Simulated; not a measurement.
# What HF and r²SCAN cost for C3H2F3N

C3H2F3N (SMILES FC(F)(F)C1=NC1) has 9 atoms, and is taken here as neutral and with spin multiplicity 1. A run at the r²SCAN-D4/def2-SVP level (108 basis functions) took 1.8 s, on 2 threads of an Intel Xeon Platinum 8259CL (Cascade Lake). Every run below took under ten seconds.

Neighbour distances: C–F 1.33 to 1.34 Å, C–N 1.25 to 1.50 Å, C–C 1.45 to 1.48 Å, C–H 1.08 Å. Single points, computed with an electronic-structure code. Each one ran with 2 threads of an Intel Xeon Platinum 8259CL (Cascade Lake).
- r²SCAN-D4 (def2-SVP, 108 functions; no search from other starts): 1.8 s; energy −469.14490 hartree
- HF (STO-3G, 37 functions): 0.30 s; energy −461.13196 hartree

No ratio is drawn from the two times, since the runs differ in settings.

The r²SCAN-D4/def2-SVP run was launched with `dft run input.yaml --threads 2 --pin off --max-ram 4350MiB --events-out events.jsonl --progress --plain --runs-dir runs`.

Each time is the wall time of a single run on a shared host, where other jobs can slow it. The times of the program are those of a development build of December 2026. Unless noted, its times include a search for a lower state from other starts. Results belong to these settings; their convergence is not shown here.
